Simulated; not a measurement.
# What PBE and r²SCAN cost for RbIn3

The system is a crystal of composition RbIn3. A run at the r²SCAN level (4 atoms, 10×10×4 k mesh) took 38 s, on 1 thread of an Arm Neoverse V2. Every run below took under five minutes.

Cell: 4 atoms, space group P4/mmm, edges of 3.938, 3.938 and 8.762 Å, angles of 90°, 33.97 Å³ per atom. Single points with forces and stress, computed with an electronic-structure code. Settings: a 10×10×4 k mesh; no spin polarisation. Hardware for each run: 1 thread of an Arm Neoverse V2.
- PBE (plane waves to 420 eV with PAW; also bands on a path, DOS, Bader charges, populations and fields on a grid): 64 s; no gap, pressure 0.0 GPa, largest force 0.000 eV/Å
- r²SCAN (plane waves to 500 eV with PAW): 38 s; no gap, pressure −1.1 GPa, largest force 0.154 eV/Å

No ratio is drawn from the two times, since the runs differ in settings.

The r²SCAN run was launched with `dft run input.yaml --threads 1 --pin off --max-ram 2560MiB --backend cpu --events-out ev --progress --plain --runs-dir out`.

Times are wall-clock times, each measured once on a host shared with other jobs, which makes it rough. The program was a development build of December 2026, and later builds may differ in speed. The results hold for the settings shown, and need not be converged.
